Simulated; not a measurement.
# Ga4BiSb3 at 2 levels of theory: results, times and hardware

The system is a crystal of composition Ga4BiSb3. A run at the r²SCAN level (8 atoms, 6×6×6 k mesh) finished in 67 s, on 2 threads of an Arm Neoverse V1. Every run below took under five minutes.

Cell: 8 atoms, space group I-42m, edges of 7.578 Å, angles of 131.8°, 131.8° and 70.5°, 29.61 Å³ per atom. Single points with forces, stress and bands on a path, computed with an electronic-structure code. Settings: a 6×6×6 k mesh; no spin polarisation. Each one ran with 2 threads of an Arm Neoverse V1.

| Method | Basis | Gap (eV) | Pressure (GPa) | Largest force (eV/Å) | Wall time |
| --- | --- | --- | --- | --- | --- |
| PBE | PAW, 420 eV | none | 1.9 | 0.014 | 40 s |
| r²SCAN | PAW, 500 eV | none | 0.0 | 0.003 | 67 s |

No cost ratio is given, since the runs differ in settings.

The r²SCAN run was launched with `dft run input.yaml --threads 2 --pin off --max-ram 3686MiB --backend cpu --events-out ev --progress --plain --runs-dir out`.

Each time is the wall time of a single run on a shared host, where other jobs can slow it. The program was a development build of December 2026, and later builds may differ in speed. Results belong to these settings; their convergence is not shown here.
